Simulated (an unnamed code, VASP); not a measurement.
Ga16As11P5: results and run times by method

The system is a periodic cell of composition Ga16As11P5. A run at the HSE06 level (64 atoms, 1×1×1 k mesh) took 46 s in the unnamed code, on one NVIDIA GB300 GPU and 8 threads of an Arm Neoverse V2.

Cell: 64 atoms, space group P1, edges of 11.194 Å, angles of 90°, 21.92 Å³ per atom. Single point with forces, populations and analysis of states, computed with the unnamed code. Settings: plane waves to 420 eV with PAW; a 1×1×1 k mesh; no spin polarisation. HSE06 took 46 s on one NVIDIA GB300 GPU and 8 threads of an Arm Neoverse V2. Result: gap 1.83 eV, largest force 0.036 eV/Å.

The cell is the same as above. Single point with forces, stress and fields on a grid, run with VASP 6.6.1. Settings: plane waves to 520 eV with PAW (As, Ga_d, P); a 1×1×1 shifted k mesh; no spin polarisation; PBEsol. Result: gap 2.00 eV, pressure 0.1 GPa, largest force 0.032 eV/Å.

Each time is the wall time of a single run on a shared host, where other jobs can slow it. Other jobs may have used the GPU too. The times of the unnamed code are those of a development build of December 2026. Gaps are read on the k mesh, which can miss the band edges. Results belong to these settings; their convergence is not shown here.
